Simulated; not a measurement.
Timings for CH6Si3: HF and r²SCAN

CH6Si3 (SMILES [Si]=C([SiH3])[SiH3]) has 10 atoms, and is taken here as neutral and with spin multiplicity 1. A run at the r²SCAN-D4/def2-SVP level (98 basis functions) finished in 5.7 s, on 2 threads of an Intel Xeon at 2.5 GHz (Skylake/Cascade Lake). Every run below took under ten seconds.

Neighbour distances: Si–C 1.77 to 1.87 Å, Si–H 1.47 to 1.48 Å. Single points, computed with an electronic-structure code. Each run used 2 threads of an Intel Xeon at 2.5 GHz (Skylake/Cascade Lake).

Method     Basis                    Energy (hartree)  Wall time  Notes
r²SCAN-D4  def2-SVP (98 functions)  −909.70999        5.7 s      no search from other starts
HF         STO-3G (38 functions)    −897.60570        1.0 s

No ratio is drawn from the two times, since the runs differ in settings.

The r²SCAN-D4/def2-SVP run was launched with:
    dft run input.yaml --threads 2 --pin off --max-ram 4350MiB --events-out events.jsonl --progress --plain --runs-dir runs

Times are wall-clock times, each measured once on a host shared with other jobs, which makes it rough. The times of the program are those of a development build of December 2026. Unless noted, its times include a search for a lower state from other starts. The results hold for the settings shown, and need not be converged.
